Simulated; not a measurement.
# How long does CCSD(T) take for HfHSeCl3?

HfHSeCl3 has 6 atoms, and is taken here as neutral and with spin multiplicity 3, which need not be its ground state. A run at the CCSD(T)/def2-SVP level (123 basis functions) took 88 s, on 2 threads of an Intel Xeon Platinum 8488C (Sapphire Rapids). Every run below took under five minutes.

Neighbour distances: Hf–Se 2.70 Å, Hf–Cl 2.34 to 2.35 Å, Hf–H 1.92 Å. Single points, computed with an electronic-structure code. Settings: unrestricted; core potential. Each run used 2 threads of an Intel Xeon Platinum 8488C (Sapphire Rapids).
- MP2 (def2-TZVPP, 244 functions; 24 frozen orbitals): 38 s; energy −3827.79885 hartree, correlation energy −1.12627 hartree
- CCSD(T) (def2-SVP, 123 functions; 24 frozen orbitals): 88 s; energy −3826.77558 hartree, correlation energy −0.89017 hartree

No cost ratio is given, since the runs differ in settings.

The CCSD(T)/def2-SVP run was launched with `dft run input.yaml --threads 2 --pin off --max-ram 5220MiB --events-out events.jsonl --progress --plain --runs-dir runs`.

Each time is the wall time of a single run on a shared host, where other jobs can slow it. The times of the program are those of a development build of December 2026. Unless noted, its times include a search for a lower state from other starts. The results hold for the settings shown, and need not be converged.
